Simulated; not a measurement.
# What PBE and CCSD(T) cost for CH3AlBN

CH3AlBN has 7 atoms, and is taken here as neutral and with spin multiplicity 1. A run at the CCSD(T)/def2-TZVPP level (177 basis functions) finished in 28 s, on 2 threads of an Arm Neoverse V2. Every run below took under a minute.

Neighbour distances include: Al–N 1.94 Å, Al–C 1.91 Å, Al–B 2.00 Å, B–N 1.39 Å. Single points, computed with an electronic-structure code. Settings: def2-TZVPP (177 functions). Each one ran with 2 threads of an Arm Neoverse V2.

| Method | Energy (hartree) | Correlation energy (hartree) | HOMO–LUMO gap (eV) | Wall time | Notes |
| --- | --- | --- | --- | --- | --- |
| PBE-D4 | −361.67268 | – | – | 1.9 s |  |
| r²SCAN-D4 | −361.86746 | – | – | 3.7 s |  |
| B3LYP-D4 | −361.99752 | – | – | 2.6 s |  |
| PBE0-D4 | −361.70265 | – | 4.52 | 2.5 s |  |
| ωB97M-V | −361.90037 | – | – | 9.0 s |  |
| CCSD(T) | −361.25956 | −0.58144 | – | 28 s | 8 frozen orbitals |

On like hardware and at like settings, r²SCAN-D4 took about 2.0 times as long as PBE-D4, ωB97M-V about 4.9 times and CCSD(T) about 15 times.

The CCSD(T) run was launched with `dft run in.yaml --threads 2 --pin off --events-out ev --progress --plain --max-ram 4352MiB`.

Each time is the wall time of a single run on a shared host, where other jobs can slow it. The times of the program are those of a development build of December 2026. Unless noted, its times include a search for a lower state from other starts. The results hold for the settings shown, and need not be converged.
